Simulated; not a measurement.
C6H9O: results and run times by method

C6H9O (SMILES [O+]#CCC1CCC1) has 16 atoms, and is taken here with a charge of +1 and with spin multiplicity 1. A run at the r²SCAN-D4/def2-SVP level (143 basis functions) took 2.1 s, on 4 threads of an Arm Neoverse V1. Every run below took under ten seconds.

Neighbour distances: C–O 1.12 Å, C–C 1.37 to 1.58 Å, C–H 1.09 to 1.10 Å. Single points, run with an electronic-structure code. Each run used 4 threads of an Arm Neoverse V1.

Method     Basis                     Energy (hartree)  Wall time  Notes
r²SCAN-D4  def2-SVP (143 functions)  −308.54201        2.1 s      no search from other starts
HF         STO-3G (44 functions)     −303.27516        0.18 s

No ratio is drawn from the two times, since the runs differ in settings.

The r²SCAN-D4/def2-SVP run was launched with:
    dft run input.yaml --threads 4 --pin off --max-ram 7830MiB --events-out events.jsonl --progress --plain --runs-dir runs

Times are wall-clock times, each measured once on a shared host, where other jobs can slow it. The times of the program are those of a development build of December 2026. Unless noted, its times include a search for a lower state from other starts. The results hold for the settings shown, and need not be converged.
